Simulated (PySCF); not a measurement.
# The cost of calculations on C4H10AsBO2

C4H10AsBO2 (SMILES OB(O)C1CC[AsH]C1) has 18 atoms, and is taken here as neutral and with spin multiplicity 1. An NMR calculation at the PBE0/pcSseg-1 level (210 basis functions) finished in 38 s in PySCF, on 1 thread of an Arm Neoverse V2.

Neighbour distances include: C–As 1.98 to 2.00 Å, B–O 1.36 to 1.37 Å, C–C 1.52 to 1.54 Å, B–C 1.58 Å. NMR calculations, run with PySCF 2.14.0 (with in-house routines). Settings: pcSseg-1 (210 functions); density fitting. Each run used 1 thread of an Arm Neoverse V2.
- PBE0 (also field gradients and fields on a grid): 38 s; mean C shielding 152.7 ppm, mean H shielding 29.18 ppm, HOMO–LUMO gap 7.32 eV
- mPW1PW91: 28 s; mean C shielding 151.9 ppm, mean H shielding 29.24 ppm, HOMO–LUMO gap 7.35 eV

No cost ratio is given, since the runs differ in settings.

Each time is the wall time of a single run on a shared host, where other jobs can slow it. Results belong to these settings; their convergence is not shown here.
